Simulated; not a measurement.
# Timings for CH3FO2SW: PBE0, CCSD(T) and more

CH3FO2SW (SMILES C[O][W](=[O])([F])=[S]) has 9 atoms, and is taken here as neutral and with spin multiplicity 3, which need not be its ground state. A run at the CCSD(T)/def2-SVP level (121 basis functions) finished in 88 s, on 2 threads of an Intel Xeon 6975P-C (Granite Rapids). Every run below took under five minutes.

Neighbour distances include: W–S 2.36 Å, W–F 1.90 Å, W–O 1.69 to 1.85 Å, C–O 1.40 Å. Single points, run with an electronic-structure code. Settings: unrestricted; core potential. Each one ran with 2 threads of an Intel Xeon 6975P-C (Granite Rapids).

| Method | Basis | Energy (hartree) | Correlation energy (hartree) | Wall time | Notes |
| --- | --- | --- | --- | --- | --- |
| MP2 | def2-TZVPP (264 functions) | −754.46485 | −1.50543 | 49 s | 9 frozen orbitals |
| CCSD(T) | def2-SVP (121 functions) | −753.61274 | −1.18260 | 88 s | 9 frozen orbitals |

No ratio is drawn from the two times, since the runs differ in settings.

Another geometry was used too. Neighbour distances include: W–S 2.14 Å, W–F 1.87 Å, W–O 1.70 to 1.84 Å, C–O 1.40 Å. Single point, run with an electronic-structure code. Settings: def2-SVPD (175 functions); unrestricted; core potential. PBE0 took 23 s on 2 threads of an Intel Xeon 6975P-C (Granite Rapids). Result: energy −754.78162 hartree.

The CCSD(T)/def2-SVP run was launched with `dft run input.yaml --threads 2 --pin off --max-ram 5220MiB --events-out events.jsonl --progress --plain --runs-dir runs`.

Times are wall-clock times, each measured once on a host shared with other jobs, which makes it rough. The times of the program are those of a development build of December 2026. Unless noted, its times include a search for a lower state from other starts. The results hold for the settings shown, and need not be converged.
